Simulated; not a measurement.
# CH2FOSi: results and run times by method

CH2FOSi (SMILES C=[Si]([O-])F) has 6 atoms, and is taken here with a charge of −1 and with spin multiplicity 3, which need not be its ground state. A run at the PBE0/def2-TZVPD level (178 basis functions) finished in 7.2 s, on 2 threads of an Arm Neoverse V1. Every run below took under ten seconds.

Neighbour distances: Si–F 1.68 Å, Si–O 1.57 Å, Si–C 1.73 Å, C–H 1.09 Å. Single point, run with an electronic-structure code. Settings: def2-TZVPD (178 functions); unrestricted. PBE0 took 7.2 s on 2 threads of an Arm Neoverse V1. Result: energy −503.62841 hartree.

Another geometry was used too. Neighbour distances: Si–F 1.68 Å, Si–O 1.53 Å, Si–C 1.77 Å, C–H 1.08 to 1.09 Å. Single point, computed with an electronic-structure code. Settings: def2-SVPD (106 functions); unrestricted; no search from other starts. r²SCAN-D4 took 3.6 s on 2 threads of an Arm Neoverse V1. Result: energy −503.49073 hartree.

The PBE0/def2-TZVPD run was launched with `dft run input.yaml --threads 2 --pin off --max-ram 4350MiB --events-out events.jsonl --progress --plain --runs-dir runs`.

Each time is the wall time of a single run on a shared host, where other jobs can slow it. The times of the program are those of a development build of December 2026. Unless noted, its times include a search for a lower state from other starts. Results belong to these settings; their convergence is not shown here.
